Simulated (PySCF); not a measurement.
# Timings for C7H10O: B97-2 and B3LYP

C7H10O (SMILES C#CC1CCCOC1) has 18 atoms, and is taken here as neutral and with spin multiplicity 1. A run at the B3LYP/def2-SVP level (162 basis functions) took 28 s in PySCF, on 1 thread of an AMD EPYC. Every run below took under five minutes.

Neighbour distances: C–O 1.41 Å, C–C 1.20 to 1.54 Å, C–H 1.05 to 1.10 Å. NMR calculation with field gradients, run with PySCF 2.14.0 (with in-house routines). Settings: pcSseg-1 (186 functions); density fitting; continuum solvent, dichloromethane. B97-2 took 61 s on 1 thread of an AMD EPYC. Result: mean C shielding 128.9 ppm, mean H shielding 29.16 ppm, HOMO–LUMO gap 8.17 eV.

The geometry is the same as above. Single point, computed with PySCF 2.14.0 (with in-house routines). Settings: def2-SVP (162 functions); density fitting; continuum solvent, dichloromethane. B3LYP took 28 s on 1 thread of an AMD EPYC. Result: energy −347.66111 hartree, HOMO–LUMO gap 8.08 eV, dipole 1.53 D.

Times are wall-clock times, each measured once on a host shared with other jobs, which makes it rough. The results hold for the settings shown, and need not be converged.
